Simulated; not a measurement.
# How long does B3LYP take for PtCl6?

PtCl6 (SMILES [Cl][Pt-2]([Cl])([Cl])([Cl])([Cl])[Cl]) has 7 atoms, and is taken here with a charge of −2 and with spin multiplicity 1. A geometry optimisation at the B3LYP-D4/def2-TZVPD level (319 basis functions) needed 2.8 min, on 4 threads of an Arm Neoverse N1. Every run below took under five minutes.

Neighbour distances at the start: Pt–Cl 2.40 Å. Geometry optimisations, run with an electronic-structure code. Settings: core potential.

| Method | Basis | Energy (hartree) | Wall time | Hardware |
| --- | --- | --- | --- | --- |
| PBE-D4 | def2-SVPD (197 functions) | −2878.92393 | 28 s | 4 threads, Arm Neoverse V1 |
| r²SCAN-D4 | def2-TZVPD (319 functions) | −2880.79338 | 2.5 min | 4 threads, Arm Neoverse N1 |
| HF | def2-SVPD (197 functions) | −2874.74379 | 38 s | 4 threads, Arm Neoverse V1 |
| B3LYP-D4 | def2-TZVPD (319 functions) | −2881.05376 | 2.8 min | 4 threads, Arm Neoverse N1 |
| PBE0-D4 | def2-TZVPD (319 functions) | −2879.99564 | 60 s | 4 threads, Intel Xeon 6975P-C (Granite Rapids) |

No ratio to PBE-D4/def2-SVPD is drawn for r²SCAN-D4/def2-TZVPD, B3LYP-D4/def2-TZVPD or PBE0-D4/def2-TZVPD, since the runs differ in hardware and settings.

The B3LYP-D4/def2-TZVPD run was launched with `dft run input.yaml --threads 4 --pin off --max-ram 10240MiB --backend cpu --events-out ev --progress --plain --runs-dir out`.

Times are wall-clock times, each measured once on a host shared with other jobs, which makes it rough. The program was a development build of December 2026, and later builds may differ in speed. Unless noted, its times include a search for a lower state from other starts. Results belong to these settings; their convergence is not shown here.
